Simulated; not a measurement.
# The cost of calculations on C2H2Te

C2H2Te (SMILES C=C=[Te]) has 5 atoms, and is taken here as neutral and with spin multiplicity 1. A run at the CCSD(T)/def2-TZVPP level (140 basis functions) needed 41 s, on 1 thread of an Intel Xeon Platinum 8488C (Sapphire Rapids). Every run below took under a minute.

Neighbour distances: C–Te 1.94 Å, C–C 1.32 Å, C–H 1.10 Å. Single points, computed with an electronic-structure code. Settings: core potential. Each run used 1 thread of an Intel Xeon Platinum 8488C (Sapphire Rapids).

| Method | Basis | Energy (hartree) | Correlation energy (hartree) | HOMO–LUMO gap (eV) | Dipole (D) | Wall time | Notes |
| --- | --- | --- | --- | --- | --- | --- | --- |
| PBE0 | def2-TZVPD (151 functions) | −345.30582 | – | 3.37 | 0.94 | 7.5 s | also forces |
| CCSD(T) | def2-TZVPP (140 functions) | −344.64368 | −0.79427 | – | – | 41 s | 6 frozen orbitals |

No cost ratio is given, since the runs differ in settings.

Another geometry was used too. Neighbour distances: C–Te 1.91 Å, C–C 1.29 Å, C–H 1.08 Å. Single point, computed with an electronic-structure code. Settings: def2-SVP (64 functions); no search from other starts; core potential. r²SCAN-D4 took 1.1 s on 1 thread of an Intel Xeon Platinum 8488C (Sapphire Rapids). Result: energy −345.35331 hartree.

The CCSD(T)/def2-TZVPP run was launched with `dft run input.yaml --threads 1 --pin off --max-ram 2610MiB --events-out events.jsonl --progress --plain --runs-dir runs`.

Each time is the wall time of a single run on a shared host, where other jobs can slow it. The times of the program are those of a development build of December 2026. Unless noted, its times include a search for a lower state from other starts. The results hold for the settings shown, and need not be converged.
